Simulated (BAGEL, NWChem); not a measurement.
# The cost of calculations on BAsH5F

BAsH5F has 8 atoms, and is taken here as neutral and with spin multiplicity 1. A run at the B3LYP/def2-SVP level (85 basis functions) took 15 s in BAGEL, on 1 thread of an Arm Neoverse V2. Every run below took under a minute.

Neighbour distances: B–F 1.33 Å, As–H 1.49 to 1.51 Å, B–H 1.18 Å. No bond of normal length joins BH2F and AsH3, which come within 2.60 Å. Single points, computed with BAGEL 1.2.2. Settings: def2-SVP (85 functions); density fitting with qzvpp-jkfit. Each run used 1 thread of an Arm Neoverse V2.

| Method | Energy (hartree) | HOMO–LUMO gap (eV) | Dipole (D) | Wall time |
| --- | --- | --- | --- | --- |
| HF | −2360.86306 | 14.15 | 1.83 | 1.9 s |
| B3LYP | −2363.25870 | 7.42 | 1.81 | 15 s |
| PBE0 | −2362.79655 | 7.83 | 1.93 | 15 s |

No ratio to HF is drawn for B3LYP or PBE0, because of a very short run.

Another geometry was used too. Neighbour distances: B–F 1.32 Å, As–H 1.52 Å, B–H 1.20 Å. No bond of normal length joins AsH3 and BH2F, which come within 3.88 Å. Single point, run with NWChem 7.3.0. Settings: 6-31G* (70 functions). B97-D took 11 s on 1 thread of an Intel Xeon 6975P-C (Granite Rapids). Result: energy −2364.36155 hartree, dipole 0.76 D.

The B3LYP/def2-SVP run was launched with `BAGEL_NUM_THREADS=1 BAGEL calc.json > calc.out`.

Times are wall-clock times, each measured once on a host shared with other jobs, which makes it rough. Results belong to these settings; their convergence is not shown here.
